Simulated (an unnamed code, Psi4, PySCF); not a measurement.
# How long does CCSD(T) take for CH5Bi?

CH5Bi has 7 atoms, and is taken here as neutral and with spin multiplicity 1. A run at the CCSD(T)/def2-TZVPD level (138 basis functions) needed 20 s in the unnamed code, on 4 threads of an Intel Xeon at 2.5 GHz, building on an earlier run.

Neighbour distances: C–Bi 2.29 Å, Bi–H 1.81 Å, C–H 1.09 to 1.10 Å. Single points, run with the unnamed code. Settings: no search from other starts; core potential; started from an earlier run. Each run used 4 threads of an Intel Xeon at 2.5 GHz.

| Method | Basis | Energy (hartree) | Correlation energy (hartree) | HOMO–LUMO gap (eV) | Wall time | Notes |
| --- | --- | --- | --- | --- | --- | --- |
| BLYP-D4 | def2-TZVP (111 functions) | −255.68630 | – | 5.11 | 1.5 s |  |
| PBE-D4 | def2-TZVP (111 functions) | −255.70350 | – | 5.19 | 1.8 s |  |
| r²SCAN-D4 | def2-TZVP (111 functions) | −255.80800 | – | 5.74 | 3.3 s |  |
| BHLYP-D4 | def2-TZVP (111 functions) | −255.58983 | – | 8.45 | 2.1 s |  |
| HSE06-D4 | def2-TZVP (111 functions) | −255.68129 | – | 6.16 | 2.4 s |  |
| LC-ωPBE | def2-TZVP (111 functions) | −255.74558 | – | 11.30 | 2.2 s |  |
| PBE-QIDH | def2-TZVP (111 functions) | −255.44523 | – | – | 8.0 s | 5 frozen orbitals; also forces |
| MP2 | def2-TZVP (111 functions) | −254.93317 | −0.61970 | – | 2.0 s | 5 frozen orbitals |
| RPA@PBE | def2-TZVP (111 functions) | −255.18022 | −0.89713 | – | 3.5 s | 5 frozen orbitals |
| CCSD(T) | def2-TZVPD (138 functions) | −254.95711 | −0.64337 | – | 20 s | 5 frozen orbitals |

No ratio to PBE-D4/def2-TZVP is drawn for the higher levels, because of different settings or a start from an earlier run.

Neighbour distances at the start: C–Bi 2.31 Å, Bi–H 1.82 Å, C–H 1.10 to 1.11 Å. Geometry optimisations, computed with the unnamed code. Settings: def2-SVPD (92 functions); core potential.

| Method | Energy (hartree) | Correlation energy (hartree) | Dipole (D) | Wall time | Hardware |
| --- | --- | --- | --- | --- | --- |
| PBE0-D4 | −255.63275 | – | 0.92 | 36 s | 1 thread, Arm Neoverse V1 |
| MP2 | −254.55991 | −0.29925 | – | 63 s | 1 thread, Arm Neoverse N1 |

No ratio is drawn from the two times, since the runs differ in hardware.

Another geometry was used too. Neighbour distances: C–Bi 2.28 Å, Bi–H 1.78 Å, C–H 1.08 Å. Single points, computed with PySCF 2.14.0. Settings: def2-SVP (65 functions); core potential. Hardware for each run: 1 thread of an Intel Xeon at 2.7 GHz.

| Method | Energy (hartree) | Correlation energy (hartree) | HOMO–LUMO gap (eV) | Dipole (D) | Notes |
| --- | --- | --- | --- | --- | --- |
| HF | −254.25884 | – | 12.26 | 0.96 | also forces |
| PBE0 | −255.62611 | – | 7.22 | 0.82 | also forces |
| CCSD(T) | −254.58432 | −0.32547 | – | – | 5 frozen orbitals |

The geometry is the same as just above. Single points, run with Psi4 1.11. Settings: core potential.

| Method | Basis | Energy (hartree) | Correlation energy (hartree) | HOMO–LUMO gap (eV) | Dipole (D) | Notes |
| --- | --- | --- | --- | --- | --- | --- |
| BB1K | def2-QZVPP (289 functions) | −255.65569 | – | 7.98 | 0.94 | density fitting |
| B2PLYP | def2-SVPD (92 functions) | −255.30161 | – | – | – | 5 frozen orbitals; density fitting for correlation |
| CCSD | def2-SVPD (92 functions) | −254.59568 | −0.33531 | – | – | 5 frozen orbitals |

No ratio to BB1K/def2-QZVPP is drawn for B2PLYP/def2-SVPD or CCSD/def2-SVPD, since the runs differ in hardware and settings.

The CCSD(T)/def2-TZVPD run was launched with `dft run in.yaml --threads 4 --pin off --events-out ev --progress --plain --max-ram 3916MiB`.

Each time is the wall time of a single run on a shared host, where other jobs can slow it. The unnamed code was a development build of December 2026, and later builds may differ in speed. Unless noted, its times include a search for a lower state from other starts. Results belong to these settings; their convergence is not shown here.
